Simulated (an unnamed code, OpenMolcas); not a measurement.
# How long does CCSD(T) take for CH6BNO2?

CH6BNO2 (SMILES OBNCO) has 11 atoms, and is taken here as neutral and with spin multiplicity 3, which need not be its ground state. A run at the CCSD(T)/def2-SVP level (100 basis functions) finished in 4.9 min in the unnamed code, on 1 thread of an Arm Neoverse V1. Every run below took under ten minutes.

Neighbour distances include: C–O 1.42 Å, B–O 1.36 Å, C–N 1.42 Å, B–N 1.42 Å. Single points, run with the unnamed code. Settings: def2-SVP (100 functions); unrestricted. Each one ran with 1 thread of an Arm Neoverse V1.

| Method | Energy (hartree) | Correlation energy (hartree) | Wall time | Notes |
| --- | --- | --- | --- | --- |
| PBE | −271.09693 | – | 21 s |  |
| SVWN5 | −269.24558 | – | 12 s |  |
| r²SCAN | −271.25756 | – | 43 s |  |
| HF | −269.85024 | – | 17 s |  |
| B3LYP | −271.40787 | – | 32 s |  |
| PBE0 | −271.09540 | – | 32 s |  |
| ωB97M-V | −271.27697 | – | 4.4 min |  |
| B2PLYP | −271.12226 | – | 37 s | 5 frozen orbitals |
| MP2 | −270.58616 | −0.73593 | 14 s | 5 frozen orbitals |
| RPA@PBE | −271.00739 | −1.26904 | 44 s | 5 frozen orbitals |
| CCSD(T) | −270.66124 | −0.81100 | 4.9 min | 5 frozen orbitals |

No ratio to PBE is drawn for the higher levels, because of different settings or searches for a lower state. MP2 gives 91 % of the correlation energy of CCSD(T). The T1 diagnostic reaches 0.045, so coupled cluster is less dependable here than usual.

The geometry is the same as above. Single points, computed with OpenMolcas 26.06. Settings: def2-SVP (100 functions); unrestricted. Each one ran with 1 thread of an AMD EPYC 7R43 (Zen 3).

| Method | Energy (hartree) | Dipole (D) |
| --- | --- | --- |
| PBE | −271.09693 | 3.59 |
| r²SCAN | −271.25755 | 4.92 |
| HF | −269.85024 | 8.83 |
| PBE0 | −271.09540 | 5.31 |

The CCSD(T) run was launched with `dft run molecule.yaml --threads 1 --pin off --max-ram 3480MiB --events-out events.jsonl --progress --plain --runs-dir runs`.

Times are wall-clock times, each measured once on a shared host, where other jobs can slow it. The unnamed code was a development build of December 2026, and later builds may differ in speed. Unless noted, its times include a search for a lower state from other starts. The results hold for the settings shown, and need not be converged.
